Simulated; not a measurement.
# The cost of calculations on Sn24O47Cl

The system is a supercell of composition Sn24O47Cl with a charge of −1 per cell. A run at the HSE06 level (72 atoms, 1×1×1 k mesh) finished in 61 s, on 8 threads of an Intel Xeon 6975P-C (Granite Rapids), building on an earlier run. Every run below took under five minutes.

Cell: 72 atoms, edges of 9.655, 9.655 and 9.714 Å, angles of 90°, 12.58 Å³ per atom. Single points with forces, computed with an electronic-structure code. Settings: no spin polarisation. Each run used 8 threads of an Intel Xeon 6975P-C (Granite Rapids).

| Method | Basis | k mesh | Gap (eV) | Largest force (eV/Å) | Wall time | Notes |
| --- | --- | --- | --- | --- | --- | --- |
| PBE | PAW (an earlier set), 420 eV | 2×2×2 shifted | 1.44 | 0.051 | 33 s | started from an earlier run; also populations and analysis of states |
| r²SCAN | PAW (an earlier set), 500 eV | 1×1×1 | 3.11 | 0.142 | 8.2 s |  |
| HSE06 | PAW (an earlier set), 420 eV | 1×1×1 | 3.40 | 0.256 | 61 s | started from an earlier run; also populations and analysis of states |

No ratio to PBE is drawn for r²SCAN or HSE06, since the runs differ in settings. At one k point in this cell, the results of HSE06 may be off.

The HSE06 run was launched with `dft run input.yaml --threads 8 --pin off --max-ram 19783MiB --backend cpu --events-out ev --progress --plain --runs-dir out`.

Times are wall-clock times, each measured once on a shared host, where other jobs can slow it. The program was a development build of December 2026, and later builds may differ in speed. Gaps lie between the cell's highest filled and lowest empty level on the k mesh. The results hold for the settings shown, and need not be converged.
